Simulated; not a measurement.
# Timings for BSiH6OCl: PBE and CAM-B3LYP

BSiH6OCl has 10 atoms, and is taken here as neutral and with spin multiplicity 1. A geometry optimisation at the CAM-B3LYP-D4/def2-SVP level (94 basis functions) took 34 s, on 4 threads of an Arm Neoverse V1.

Neighbour distances at the start include: Si–O 1.68 Å, B–O 1.38 Å, Cl–H 1.33 Å, Si–H 1.48 to 1.49 Å. No bond of normal length joins BSiH5O and HCl, which come within 2.21 Å. Geometry optimisation, run with an electronic-structure code. Settings: def2-SVP (94 functions). CAM-B3LYP-D4 took 34 s on 4 threads of an Arm Neoverse V1. Result: energy −853.09730 hartree, dipole 2.42 D.

Neighbour distances at the start include: Si–O 1.71 Å, B–O 1.39 Å, Cl–H 1.34 Å, Si–H 1.50 Å. No bond of normal length joins BSiH5O and HCl, which come within 2.21 Å. Geometry optimisation, run with an electronic-structure code. Settings: def2-SVP (94 functions). PBE took 50 s on 2 threads of an Arm Neoverse V1. Result: energy −852.63449 hartree, dipole 2.57 D.

The CAM-B3LYP-D4 run was launched with `dft run input.yaml --threads 4 --pin off --max-ram 5120MiB --backend cpu --events-out ev --progress --plain --runs-dir out`.

Each time is the wall time of a single run on a host shared with other jobs, which makes it rough. The times of the program are those of a development build of December 2026. Unless noted, its times include a search for a lower state from other starts. Results belong to these settings; their convergence is not shown here.
